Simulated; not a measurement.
# How long does CCSD(T) take for Si2N2H8O?

Si2N2H8O (SMILES NN([SiH3])[SiH2]O) has 13 atoms, and is taken here as neutral and with spin multiplicity 1. A run at the CCSD(T)/def2-SVP level (118 basis functions) finished in 9.0 s, on 2 threads of an Intel Xeon 6975P-C (Granite Rapids). Every run below took under ten seconds.

Neighbour distances include: Si–O 1.67 Å, Si–N 1.74 to 1.76 Å, N–N 1.44 Å, Si–H 1.49 Å. Single points, computed with an electronic-structure code. Hardware for each run: 2 threads of an Intel Xeon 6975P-C (Granite Rapids).

| Method | Basis | Energy (hartree) | Correlation energy (hartree) | Wall time | Notes |
| --- | --- | --- | --- | --- | --- |
| MP2 | def2-TZVPP (289 functions) | −767.36170 | −0.91813 | 7.5 s | 13 frozen orbitals |
| CCSD(T) | def2-SVP (118 functions) | −766.80460 | −0.80527 | 9.0 s | 13 frozen orbitals |

No ratio is drawn from the two times, since the runs differ in settings.

Another geometry was used too. Neighbour distances include: Si–O 1.62 Å, Si–N 1.73 to 1.75 Å, N–N 1.44 Å, Si–H 1.45 to 1.47 Å. Single point, computed with an electronic-structure code. Settings: def2-SVP (118 functions); no search from other starts. r²SCAN-D4 took 1.5 s on 2 threads of an Intel Xeon 6975P-C (Granite Rapids). Result: energy −768.07371 hartree, HOMO–LUMO gap 5.92 eV.

The CCSD(T)/def2-SVP run was launched with `dft run input.yaml --threads 2 --pin off --max-ram 5220MiB --events-out events.jsonl --progress --plain --runs-dir runs`.

Times are wall-clock times, each measured once on a host shared with other jobs, which makes it rough. The program was a development build of December 2026, and later builds may differ in speed. Unless noted, its times include a search for a lower state from other starts. The results hold for the settings shown, and need not be converged.
